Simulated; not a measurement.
# Mo3Te14: results and run times by method

Mo3Te14 has 17 atoms, and is taken here as neutral and with spin multiplicity 3, which need not be its ground state. A run at the PBE0-D4/def2-SVP level (457 basis functions) took 40 s, on one NVIDIA H100 GPU and 2 threads of an AMD EPYC 7R13 (Zen 3), building on an earlier run. Every run below took under five minutes.

Neighbour distances: Te–Te 2.70 to 3.29 Å, Mo–Te 2.70 to 2.85 Å, Mo–Mo 2.82 to 2.88 Å. Single points, computed with an electronic-structure code. Settings: def2-SVP (457 functions); unrestricted; no search from other starts; density fitting; core potential; started from an earlier run. Hardware for each run: one NVIDIA H100 GPU and 2 threads of an AMD EPYC 7R13 (Zen 3).

| Method | Energy (hartree) | Wall time |
| --- | --- | --- |
| LDA | −3952.07454 | 11 s |
| PBE-D4 | −3957.80383 | 10 s |
| r²SCAN-D4 | −3959.23133 | 14 s |
| CAM-B3LYP-D4 | −3957.27601 | 81 s |
| PBE0-D4 | −3957.82203 | 40 s |

No ratio to PBE-D4 is drawn for r²SCAN-D4, CAM-B3LYP-D4 or PBE0-D4, because of a start from an earlier run. ⟨S²⟩ of the unrestricted determinant reaches 2.24, against 2.00 for a pure spin state.

The PBE0-D4 run was launched with `dft run in.yaml --threads 2 --pin off --events-out ev --progress --plain --max-ram 22528MiB --backend cuda --devices 0, --max-vram 18GiB`.

Each time is the wall time of a single run on a shared host, where other jobs can slow it. Other jobs may have used the GPU too. The program was a development build of December 2026, and later builds may differ in speed. The results hold for the settings shown, and need not be converged.
